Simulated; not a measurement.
# Timings for C5H9F: r²SCAN, CCSD(T) and more

C5H9F (SMILES CC1(F)CCC1) has 15 atoms, and is taken here as neutral and with spin multiplicity 1. A run at the CCSD(T)/def2-SVP level (129 basis functions) needed 32 s, on 2 threads of an Arm Neoverse V2. Every run below took under a minute.

Neighbour distances: C–F 1.39 Å, C–C 1.51 to 1.55 Å, C–H 1.10 Å. Single points, run with an electronic-structure code. Each run used 2 threads of an Arm Neoverse V2.
- MP2 (def2-TZVPP, 312 functions; 6 frozen orbitals): 11 s; energy −295.21357 hartree, correlation energy −1.10314 hartree
- CCSD(T) (def2-SVP, 129 functions; 6 frozen orbitals): 32 s; energy −294.74942 hartree, correlation energy −0.97516 hartree

No cost ratio is given, since the runs differ in settings.

Another geometry was used too. Neighbour distances: C–F 1.39 Å, C–C 1.52 to 1.54 Å, C–H 1.09 Å. Single point, computed with an electronic-structure code. Settings: def2-SVP (129 functions); no search from other starts. r²SCAN-D4 took 2.8 s on 2 threads of an Arm Neoverse V2. Result: energy −295.38460 hartree, HOMO–LUMO gap 8.66 eV.

The CCSD(T)/def2-SVP run was launched with `dft run input.yaml --threads 2 --pin off --max-ram 5220MiB --events-out events.jsonl --progress --plain --runs-dir runs`.

Each time is the wall time of a single run on a host shared with other jobs, which makes it rough. The program was a development build of December 2026, and later builds may differ in speed. Unless noted, its times include a search for a lower state from other starts. Results belong to these settings; their convergence is not shown here.
